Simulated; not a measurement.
# Timings for C6H8B2: HF and r²SCAN

C6H8B2 (SMILES BC1=CBC(C=C)=C1) has 16 atoms, and is taken here as neutral and with spin multiplicity 1. A run at the r²SCAN-D4/def2-SVP level (152 basis functions) finished in 6.9 s, on 2 threads of an Intel Xeon at 2.5 GHz (Skylake/Cascade Lake). Every run below took under ten seconds.

Neighbour distances: C–C 1.33 to 1.49 Å, B–C 1.54 to 1.58 Å, C–H 1.08 Å, B–H 1.16 to 1.17 Å. Single points, run with an electronic-structure code. Each one ran with 2 threads of an Intel Xeon at 2.5 GHz (Skylake/Cascade Lake).

| Method | Basis | Energy (hartree) | HOMO–LUMO gap (eV) | Wall time | Notes |
| --- | --- | --- | --- | --- | --- |
| r²SCAN-D4 | def2-SVP (152 functions) | −282.65583 | 1.11 | 6.9 s | no search from other starts |
| HF | STO-3G (48 functions) | −277.71270 | – | 1.1 s |  |

No ratio is drawn from the two times, since the runs differ in settings.

The r²SCAN-D4/def2-SVP run was launched with `dft run input.yaml --threads 2 --pin off --max-ram 5220MiB --events-out events.jsonl --progress --plain --runs-dir runs`.

Times are wall-clock times, each measured once on a shared host, where other jobs can slow it. The times of the program are those of a development build of December 2026. Unless noted, its times include a search for a lower state from other starts. Results belong to these settings; their convergence is not shown here.
